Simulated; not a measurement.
# The cost of calculations on ZnSnH3Cl

ZnSnH3Cl has 6 atoms, and is taken here as neutral and with spin multiplicity 3, which need not be its ground state. A run at the PBE0/def2-TZVPD level (180 basis functions) took 24 s, on 2 threads of an Intel Xeon Platinum 8259CL (Cascade Lake). Every run below took under a minute.

Neighbour distances include: Zn–Sn 2.79 Å, Sn–Cl 2.63 Å, Zn–Cl 2.49 Å, Sn–H 1.92 Å. Single point, computed with an electronic-structure code. Settings: def2-TZVPD (180 functions); unrestricted; core potential. PBE0 took 24 s on 2 threads of an Intel Xeon Platinum 8259CL (Cascade Lake). Result: energy −2455.21289 hartree.

Another geometry was used too. Neighbour distances include: Zn–Sn 2.78 Å, Sn–Cl 2.67 Å, Zn–Cl 2.14 Å, Sn–H 1.73 to 1.74 Å. Single point, run with an electronic-structure code. Settings: def2-SVP (90 functions); unrestricted; no search from other starts; core potential. r²SCAN-D4 took 3.3 s on 2 threads of an Intel Xeon Platinum 8259CL (Cascade Lake). Result: energy −2455.24420 hartree.

The PBE0/def2-TZVPD run was launched with `dft run input.yaml --threads 2 --pin off --max-ram 4350MiB --events-out events.jsonl --progress --plain --runs-dir runs`.

Each time is the wall time of a single run on a host shared with other jobs, which makes it rough. The program was a development build of December 2026, and later builds may differ in speed. Unless noted, its times include a search for a lower state from other starts. Results belong to these settings; their convergence is not shown here.
